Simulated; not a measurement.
# The cost of calculations on ScF3

The system is a crystal of composition ScF3. A run at the HSE06 level (4 atoms, 4×4×4 k mesh) needed 3.5 min, on 1 thread of an Arm Neoverse V1. Every run below took under five minutes.

Cell: 4 atoms, space group Pm-3m, edges of 4.062 Å, angles of 90°, 16.76 Å³ per atom. Single points, run with an electronic-structure code. Settings: no spin polarisation. Each run used 1 thread of an Arm Neoverse V1.

| Method | Basis | k mesh | Gap (eV) | Pressure (GPa) | Wall time | Notes |
| --- | --- | --- | --- | --- | --- | --- |
| PBE | PAW, 420 eV | 6×6×6 | 6.15 | – | 2.4 s | started from an earlier run; also analysis of states |
| r²SCAN | PAW, 500 eV | 6×6×6 | 6.85 | −2.3 | 4.3 s | also forces and stress |
| HSE06 | PAW, 420 eV | 4×4×4 | 8.66 | −2.0 | 3.5 min | also forces, stress, bands on a path, DOS and populations |

No ratio to PBE is drawn for r²SCAN or HSE06, since the runs differ in settings.

The HSE06 run was launched with `dft run input.yaml --threads 1 --pin off --max-ram 2560MiB --backend cpu --events-out ev --progress --plain --runs-dir out`.

Times are wall-clock times, each measured once on a host shared with other jobs, which makes it rough. The program was a development build of December 2026, and later builds may differ in speed. Gaps are read on the k mesh, which can miss the band edges. Results belong to these settings; their convergence is not shown here.
